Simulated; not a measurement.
# C5H10O3: results and run times by method

C5H10O3 (SMILES COC1CC(OC)O1) has 18 atoms, and is taken here as neutral and with spin multiplicity 1. A run at the CCSD(T)/def2-SVP level (162 basis functions) finished in 5.8 min, on 2 threads of an AMD EPYC (Zen 3). Every run below took under ten minutes.

Neighbour distances: C–O 1.38 to 1.44 Å, C–C 1.53 Å, C–H 1.10 to 1.11 Å. Single points, run with an electronic-structure code. Each one ran with 2 threads of an AMD EPYC (Zen 3).
- MP2 (def2-TZVPP, 388 functions; 8 frozen orbitals): 63 s; energy −421.41684 hartree, correlation energy −1.55041 hartree
- CCSD(T) (def2-SVP, 162 functions; 8 frozen orbitals): 5.8 min; energy −420.72524 hartree, correlation energy −1.34754 hartree

No cost ratio is given, since the runs differ in settings.

Another geometry was used too. Neighbour distances: C–O 1.38 to 1.43 Å, C–C 1.53 Å, C–H 1.08 to 1.10 Å. Single point, computed with an electronic-structure code. Settings: def2-SVP (162 functions); no search from other starts. r²SCAN-D4 took 9.6 s on 2 threads of an AMD EPYC (Zen 3). Result: energy −421.62302 hartree, HOMO–LUMO gap 8.12 eV.

The CCSD(T)/def2-SVP run was launched with `dft run input.yaml --threads 2 --pin off --max-ram 5220MiB --events-out events.jsonl --progress --plain --runs-dir runs`.

Times are wall-clock times, each measured once on a shared host, where other jobs can slow it. The program was a development build of December 2026, and later builds may differ in speed. Unless noted, its times include a search for a lower state from other starts. Results belong to these settings; their convergence is not shown here.
